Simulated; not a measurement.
# How long does CCSD(T) take for C7H17P?

C7H17P (SMILES CCP(CC)C(C)C) has 25 atoms, and is taken here as neutral and with spin multiplicity 1. A run at the CCSD(T)/def2-TZVPP level (497 basis functions) took 51 s, on one NVIDIA H100 GPU and 4 threads of an AMD EPYC 7R13 (Zen 3). Every run below took under a minute.

Neighbour distances: C–P 1.85 to 1.86 Å, C–C 1.52 Å, C–H 1.09 to 1.10 Å. Single points, computed with an electronic-structure code. Hardware for each run: one NVIDIA H100 GPU and 4 threads of an AMD EPYC 7R13 (Zen 3).

| Method | Basis | Energy (hartree) | Correlation energy (hartree) | HOMO–LUMO gap (eV) | Dipole (D) | Wall time | Notes |
| --- | --- | --- | --- | --- | --- | --- | --- |
| LDA | def2-TZVPP (497 functions) | −614.54331 | – | 5.14 | – | 2.4 s |  |
| revPBE-D4 | def2-TZVPP (497 functions) | −618.36547 | – | 5.29 | – | 12 s |  |
| B97M-V | def2-TZVPP (497 functions) | −618.38151 | – | 5.65 | – | 3.8 s |  |
| r²SCAN-D4 | def2-TZVPP (497 functions) | −618.25678 | – | 5.86 | 1.32 | 3.4 s | also forces |
| HSE06-D4 | def2-TZVPP (497 functions) | −617.97229 | – | 6.38 | – | 3.4 s |  |
| LC-ωPBE | def2-TZVPP (497 functions) | −618.18753 | – | 11.86 | – | 4.0 s |  |
| PBE0-D4 | def2-TZVPP (497 functions) | −617.99894 | – | 7.15 | – | 2.6 s |  |
| PBE-QIDH | def2-TZVPP (497 functions) | −617.86255 | – | – | – | 3.7 s | 12 frozen orbitals |
| MP2 | def2-QZVPP (979 functions) | −617.33957 | −1.49140 | – | – | 7.5 s | 12 frozen orbitals |
| RPA@PBE | def2-TZVPP (497 functions) | −618.12666 | −2.38277 | – | – | 3.5 s | 12 frozen orbitals |
| CCSD(T) | def2-TZVPP (497 functions) | −617.38190 | −1.55672 | – | – | 51 s | 12 frozen orbitals |

No ratio to LDA/def2-TZVPP is drawn for the higher levels, because of different settings or a GPU on a shared host.

The CCSD(T)/def2-TZVPP run was launched with `dft run in.yaml --threads 4 --pin off --events-out ev --progress --plain --max-ram 46080MiB --backend cuda --devices 0, --max-vram 37GiB`.

Times are wall-clock times, each measured once on a host shared with other jobs, which makes it rough. Other jobs may have used the GPU too. The program was a development build of December 2026, and later builds may differ in speed. Unless noted, its times include a search for a lower state from other starts. Results belong to these settings; their convergence is not shown here.
